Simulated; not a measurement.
Timings for C3H7NOS: r²SCAN, CCSD(T) and more

C3H7NOS (SMILES NC1(S)COC1) has 13 atoms, and is taken here as neutral and with spin multiplicity 1. A run at the CCSD(T)/def2-SVP level (123 basis functions) needed 14 s, on 2 threads of an Intel Xeon Platinum 8488C (Sapphire Rapids).

Neighbour distances include: C–S 1.85 Å, C–O 1.43 Å, C–N 1.44 Å, C–C 1.55 to 1.56 Å. Single points, computed with an electronic-structure code. Each run used 2 threads of an Intel Xeon Platinum 8488C (Sapphire Rapids).

Method   Basis                       Energy (hartree)  Correlation energy (hartree)  Wall time  Notes
MP2      def2-TZVPP (295 functions)  −645.70160        −1.12711                      8.1 s      10 frozen orbitals
CCSD(T)  def2-SVP (123 functions)    −645.13241        −0.98414                      14 s       10 frozen orbitals

No ratio is drawn from the two times, since the runs differ in settings.

Another geometry was used too. Neighbour distances include: C–S 1.83 Å, C–O 1.43 Å, C–N 1.43 Å, C–C 1.54 to 1.55 Å. Single point, computed with an electronic-structure code. Settings: def2-SVP (123 functions); no search from other starts. r²SCAN-D4 took 1.9 s on 2 threads of an Intel Xeon Platinum 8488C (Sapphire Rapids). Result: energy −646.16700 hartree, HOMO–LUMO gap 5.73 eV.

The CCSD(T)/def2-SVP run was launched with:
    dft run input.yaml --threads 2 --pin off --max-ram 5220MiB --events-out events.jsonl --progress --plain --runs-dir runs

Each time is the wall time of a single run on a shared host, where other jobs can slow it. The times of the program are those of a development build of December 2026. Unless noted, its times include a search for a lower state from other starts. The results hold for the settings shown, and need not be converged.
